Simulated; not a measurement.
# Timings for BPNH3O: PBE, MP2 and more

BPNH3O (SMILES BO.N#P) has 7 atoms, and is taken here as neutral and with spin multiplicity 1. A run at the MP2/def2-TZVPD level (184 basis functions) took 11 s, on 1 thread of an Intel Xeon at 2.5 GHz (Skylake/Cascade Lake). Every run below took under a minute.

Neighbour distances: P–N 1.49 Å, B–O 1.35 Å, O–H 0.96 Å, B–H 1.20 Å. No bond of normal length joins BH3O and PN, which come within 2.32 Å. Single points, computed with an electronic-structure code. Settings: def2-TZVPD (184 functions). Each run used 1 thread of an Intel Xeon at 2.5 GHz (Skylake/Cascade Lake).

| Method | Energy (hartree) | Correlation energy (hartree) | Wall time | Notes |
| --- | --- | --- | --- | --- |
| PBE | −497.69157 | – | 7.8 s |  |
| SVWN5 | −495.50357 | – | 4.5 s |  |
| HF | −496.52337 | – | 4.5 s |  |
| ωB97X | −497.98019 | – | 23 s |  |
| B2PLYP | −497.80493 | – | 22 s | 8 frozen orbitals |
| MP2 | −497.22666 | −0.70328 | 11 s | 8 frozen orbitals |

On like hardware and at like settings, ωB97X took about 2.9 times as long as PBE, B2PLYP about 2.8 times and MP2 about 1.5 times.

The MP2 run was launched with `dft run molecule.yaml --threads 1 --pin off --max-ram 2610MiB --events-out events.jsonl --progress --plain --runs-dir runs`.

Each time is the wall time of a single run on a host shared with other jobs, which makes it rough. The times of the program are those of a development build of December 2026. Unless noted, its times include a search for a lower state from other starts. Results belong to these settings; their convergence is not shown here.
